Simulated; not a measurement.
# BOF2 at 2 levels of theory: results, times and hardware

BOF2 has 4 atoms, and is taken here with a charge of −1 and with spin multiplicity 1. A run at the PBE0/def2-TZVPD level (157 basis functions) took 5.7 s, on 1 thread of an AMD EPYC (Zen 3).

Neighbour distances: B–F 1.32 Å, B–O 1.36 Å. Single point, computed with an electronic-structure code. Settings: def2-TZVPD (157 functions); no search from other starts. PBE0 took 5.7 s on 1 thread of an AMD EPYC (Zen 3). Result: energy −299.78851 hartree.

A busy host probably lengthened the run of PBE0.

Another geometry was used too. Neighbour distances: B–F 1.31 Å, B–O 1.36 Å. Single point with forces, computed with an electronic-structure code. Settings: def2-mTZVP (81 functions); density fitting. r²SCAN-D3(BJ)-ATM took 1.3 s on 2 threads of an AMD EPYC 7R13 (Zen 3). Result: energy −299.94736 hartree.

The PBE0/def2-TZVPD run was launched with `dft run input.yaml --threads 1 --pin off --max-ram 2610MiB --events-out events.jsonl --progress --plain --runs-dir runs`.

Times are wall-clock times, each measured once on a host shared with other jobs, which makes it rough. The program was a development build of December 2026, and later builds may differ in speed. Unless noted, its times include a search for a lower state from other starts. The results hold for the settings shown, and need not be converged.
